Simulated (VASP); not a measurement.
# What PBE and r²SCAN cost for Sc4S3

The system is a crystal of composition Sc4S3. A run at the r²SCAN level (7 atoms, 6×6×6 k mesh) finished in 4.4 min in VASP, with 1 MPI rank on an Intel Xeon. Every run below took under five minutes.

Cell: 7 atoms, space group Pm-3m, edges of 5.143 Å, angles of 90°, 19.44 Å³ per atom. Single points, computed with VASP 6.6.1. Settings: a 6×6×6 k mesh; no spin polarisation. Hardware for each run: 1 MPI rank on an Intel Xeon.

| Method | Basis | Gap (eV) | Pressure (GPa) | Wall time |
| --- | --- | --- | --- | --- |
| PBE | PAW (S, Sc_sv), 500 eV | none | 0.2 | 86 s |
| r²SCAN | PAW (S, Sc_sv), 550 eV | none | 0.0 | 4.4 min |

No cost ratio is given, since the runs differ in settings. The time of r²SCAN includes a first step with PBE, which took 85 s.

Each step of the r²SCAN run was launched with `mpirun -np 1 vasp_std > vasp.out`.

Times are wall-clock times, each measured once on a shared host, where other jobs can slow it. Results belong to these settings; their convergence is not shown here.
